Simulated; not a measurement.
CHS2Sb: results and run times by method

CHS2Sb (SMILES [CH]1=[Sb][S]S1) has 5 atoms, and is taken here as neutral and with spin multiplicity 1. A run at the CCSD(T)/def2-TZVP level (161 basis functions) took 79 s, on 2 threads of an Intel Xeon at 2.5 GHz (Skylake/Cascade Lake). Every run below took under five minutes.

Neighbour distances include: Sb–S 2.49 Å, C–Sb 2.04 Å, S–S 2.05 Å, C–S 1.70 Å. Single points, run with an electronic-structure code. Each run used 2 threads of an Intel Xeon at 2.5 GHz (Skylake/Cascade Lake).

Method     Basis                    Energy (hartree)  HOMO–LUMO gap (eV)  Wall time  Notes
r²SCAN-D4  def2-SVP (81 functions)  −1075.06356       2.62                2.9 s      no search from other starts; core potential
HF         STO-3G (51 functions)    −7075.67171       –                   1.2 s

No cost ratio is given, since the runs differ in settings.

Another geometry was used too. Neighbour distances include: Sb–S 2.52 Å, C–Sb 2.05 Å, S–S 2.09 Å, C–S 1.70 Å. Single point, computed with an electronic-structure code. Settings: def2-TZVP (161 functions); core potential. CCSD(T) (15 frozen orbitals) took 79 s on 2 threads of an Intel Xeon at 2.5 GHz (Skylake/Cascade Lake). Result: energy −1073.67977 hartree, correlation energy −0.90297 hartree.

The CCSD(T)/def2-TZVP run was launched with:
    dft run input.yaml --threads 2 --pin off --max-ram 4350MiB --events-out events.jsonl --progress --plain --runs-dir runs

Each time is the wall time of a single run on a shared host, where other jobs can slow it. The times of the program are those of a development build of December 2026. Unless noted, its times include a search for a lower state from other starts. The results hold for the settings shown, and need not be converged.
